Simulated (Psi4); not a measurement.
The cost of calculations on SiHSBr

SiHSBr has 4 atoms, and is taken here with a charge of +1 and with spin multiplicity 2. A run at the MP3/def2-SVPD level (100 basis functions) finished in 17 s in Psi4, on 1 thread of an AMD EPYC 9R45 (Zen 5). Every run below took under a minute.

Neighbour distances: Si–Br 2.26 Å, Si–S 2.13 Å, S–H 1.35 Å. Single points, run with Psi4 1.11. Settings: unrestricted. Each one ran with 1 thread of an AMD EPYC 9R45 (Zen 5).

Method      Basis                      Energy (hartree)  Correlation energy (hartree)  Wall time  Notes
HF          3-21G (50 functions)       −3243.28476       –                             1.8 s
HSE06       def2-SVPD (100 functions)  −3261.08607       –                             31 s
ωB97X-V     def2-SVPD (100 functions)  −3261.27447       –                             49 s
DSD-PBEP86  def2-SVPD (100 functions)  −3260.15130       –                             18 s       19 frozen orbitals; density fitting for correlation
MP3         def2-SVPD (100 functions)  −3259.12826       −0.45922                      17 s       19 frozen orbitals

No ratio to HF/3-21G is drawn for the higher levels, since the runs differ in settings.

The MP3/def2-SVPD run was launched with:
    psi4 job.dat job.out -n 1

Each time is the wall time of a single run on a host shared with other jobs, which makes it rough. The results hold for the settings shown, and need not be converged.
